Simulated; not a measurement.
# Timings for Si2NH7O2: PBE and CAM-B3LYP

Si2NH7O2 (SMILES N[SiH](O)[SiH2]O) has 12 atoms, and is taken here as neutral and with spin multiplicity 3, which need not be its ground state. A run at the CAM-B3LYP-D3(BJ)-ATM/pcseg-2 level (256 basis functions) finished in 59 s, on 4 threads of an Arm Neoverse V2.

Neighbour distances include: Si–Si 2.35 Å, Si–O 1.65 to 1.67 Å, Si–N 1.71 Å, Si–H 1.49 Å. Single point, computed with an electronic-structure code. Settings: pcseg-2 (256 functions); unrestricted. CAM-B3LYP-D3(BJ)-ATM took 59 s on 4 threads of an Arm Neoverse V2. Result: energy −788.38784 hartree.

Another geometry was used too. Neighbour distances include: Si–Si 2.63 Å, Si–O 1.85 to 1.87 Å, Si–N 1.91 Å, Si–H 1.67 Å. The geometry need not be a minimum. Single point with forces, computed with an electronic-structure code. Settings: cc-pVTZ (256 functions); restricted open-shell. PBE took 26 s on 4 threads of an Arm Neoverse V2. Result: energy −787.82530 hartree, dipole 3.23 D.

The CAM-B3LYP-D3(BJ)-ATM/pcseg-2 run was launched with `dft run in.yaml --threads 4 --pin off --events-out ev --progress --plain --max-ram 10444MiB`.

Times are wall-clock times, each measured once on a shared host, where other jobs can slow it. The program was a development build of December 2026, and later builds may differ in speed. Unless noted, its times include a search for a lower state from other starts. The results hold for the settings shown, and need not be converged.
